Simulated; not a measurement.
# How long does PBE0 take for C7H3BeF5?

C7H3BeF5 has 16 atoms, and is taken here with a charge of +1 and with spin multiplicity 2. A run at the PBE0-D4/def2-TZVP level (409 basis functions) took 2.1 min, on 6 threads of an AMD EPYC. Every run below took under five minutes.

Neighbour distances: C–F 1.32 to 1.34 Å, C–C 1.40 Å, Be–C 1.67 to 1.69 Å, C–H 1.11 Å. Single points, computed with an electronic-structure code. Settings: def2-TZVP (409 functions); unrestricted; no search from other starts. Hardware for each run: 6 threads of an AMD EPYC.
- LDA (started from an earlier run): 30 s; energy −776.68043 hartree
- PBE-D4 (started from an earlier run): 76 s; energy −781.66229 hartree
- PBE0-D4: 2.1 min; energy −781.65779 hartree

No ratio to PBE-D4 is drawn for PBE0-D4, since the runs differ in settings.

The PBE0-D4 run was launched with `dft run in.yaml --threads 6 --pin off --events-out ev --progress --plain --max-ram 7833MiB`.

Times are wall-clock times, each measured once on a host shared with other jobs, which makes it rough. The times of the program are those of a development build of December 2026. Results belong to these settings; their convergence is not shown here.
